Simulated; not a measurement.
# Timings for CHClF3Si: PBE0, MP2 and more

CHClF3Si (SMILES F[CH+][Si](F)(F)Cl) has 7 atoms, and is taken here with a charge of +1 and with spin multiplicity 1. A run at the MP2/def2-TZVPP level (222 basis functions) needed 7.8 s, on 1 thread of an Intel Xeon 6975P-C (Granite Rapids). Every run below took under a minute.

Neighbour distances include: Si–Cl 2.05 Å, Si–F 1.59 Å, Si–C 1.92 Å, C–F 1.27 Å. Single points, computed with an electronic-structure code. Each one ran with 1 thread of an Intel Xeon 6975P-C (Granite Rapids).

| Method | Basis | Energy (hartree) | Correlation energy (hartree) | HOMO–LUMO gap (eV) | Wall time | Notes |
| --- | --- | --- | --- | --- | --- | --- |
| PBE0 | def2-TZVPD (255 functions) | −1087.29331 | – | 5.19 | 14 s | also forces |
| MP2 | def2-TZVPP (222 functions) | −1086.36720 | −1.17370 | – | 7.8 s | 14 frozen orbitals |
| CCSD(T) | def2-SVP (97 functions) | −1085.42213 | −0.93929 | – | 13 s | 14 frozen orbitals |

No ratio to PBE0/def2-TZVPD is drawn for MP2/def2-TZVPP or CCSD(T)/def2-SVP, since the runs differ in settings.

The MP2/def2-TZVPP run was launched with `dft run input.yaml --threads 1 --pin off --max-ram 2610MiB --events-out events.jsonl --progress --plain --runs-dir runs`.

Each time is the wall time of a single run on a shared host, where other jobs can slow it. The times of the program are those of a development build of December 2026. Unless noted, its times include a search for a lower state from other starts. Results belong to these settings; their convergence is not shown here.
